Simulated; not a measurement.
What PBE and RPA@PBE cost for C4H13GeN

C4H13GeN has 19 atoms, and is taken here as neutral and with spin multiplicity 1. A run at the RPA@PBE/def2-TZVP level (281 basis functions) needed 15 s, on 4 threads of an Arm Neoverse V1, building on an earlier run.

Neighbour distances include: Ge–N 1.84 Å, Ge–C 1.95 Å, C–N 1.45 Å, C–C 1.52 to 1.53 Å. Single points, computed with an electronic-structure code. Each run used 4 threads of an Arm Neoverse V1.

Method        Basis                       Energy (hartree)  Correlation energy (hartree)  HOMO–LUMO gap (eV)  Dipole (D)  Wall time  Notes
LDA           def2-TZVP (281 functions)   −2286.94606       –                             5.05                –           3.7 s      no search from other starts; started from an earlier run
PBE-D4        def2-TZVP (281 functions)   −2291.48734       –                             5.16                0.87        6.0 s      no search from other starts; started from an earlier run; also forces
r²SCAN-D4     def2-TZVP (281 functions)   −2291.95393       –                             5.93                –           9.0 s      no search from other starts; started from an earlier run
HF            def2-TZVP (281 functions)   −2288.94176       –                             13.27               –           6.5 s      no search from other starts; started from an earlier run
B3LYP-D3(BJ)  def2-mTZVP (170 functions)  −2292.14893       –                             –                   0.88        5.5 s      also forces
CAM-B3LYP-D4  def2-TZVP (281 functions)   −2292.10570       –                             9.52                –           11 s       no search from other starts; started from an earlier run
PBE0-D4       def2-TZVP (281 functions)   −2291.57966       –                             7.33                –           11 s       no search from other starts; started from an earlier run
MP2           def2-TZVP (281 functions)   −2290.09504       −1.15326                      –                   –           10 s       14 frozen orbitals; no search from other starts; started from an earlier run
RPA@PBE       def2-TZVP (281 functions)   −2290.76616       −1.90103                      –                   –           15 s       14 frozen orbitals; no search from other starts; started from an earlier run

No ratio to PBE-D4/def2-TZVP is drawn for the higher levels, since the runs differ in settings.

The RPA@PBE/def2-TZVP run was launched with:
    dft run in.yaml --threads 4 --pin off --events-out ev --progress --plain --max-ram 4787MiB

Times are wall-clock times, each measured once on a host shared with other jobs, which makes it rough. The program was a development build of December 2026, and later builds may differ in speed. Unless noted, its times include a search for a lower state from other starts. The results hold for the settings shown, and need not be converged.
